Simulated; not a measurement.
# The cost of calculations on C2H6Mn

C2H6Mn has 9 atoms, and is taken here as neutral and with spin multiplicity 2. A run at the RPA@PBE/def2-TZVP level (143 basis functions) finished in 8.0 s, on 4 threads of an Arm Neoverse V1, building on an earlier run. Every run below took under five minutes.

Neighbour distances: Mn–C 1.93 to 1.95 Å, C–H 1.09 to 1.10 Å. Single points, computed with an electronic-structure code. Settings: def2-TZVP (143 functions); unrestricted; no search from other starts; started from an earlier run. Each one ran with 4 threads of an Arm Neoverse V1.

| Method | Energy (hartree) | Correlation energy (hartree) | Wall time | Notes |
| --- | --- | --- | --- | --- |
| PBE-D4 | −1230.41366 | – | 6.0 s |  |
| revPBE-D4 | −1230.65401 | – | 6.5 s |  |
| r²SCAN-D4 | −1230.68329 | – | 15 s |  |
| PBE0-D4 | −1230.42124 | – | 10 s |  |
| r²SCANh-D4 | −1230.65977 | – | 19 s |  |
| ωB97M-V | −1230.60334 | – | 79 s |  |
| RPA@PBE | −1230.10340 | −1.34270 | 8.0 s | 7 frozen orbitals |

No ratio to PBE-D4 is drawn for the higher levels, because of a start from an earlier run. ⟨S²⟩ of the unrestricted determinant reaches 2.06, against 0.75 for a pure spin state.

The RPA@PBE run was launched with `dft run in.yaml --threads 4 --pin off --events-out ev --progress --plain --max-ram 3916MiB`.

Each time is the wall time of a single run on a host shared with other jobs, which makes it rough. The program was a development build of December 2026, and later builds may differ in speed. Results belong to these settings; their convergence is not shown here.
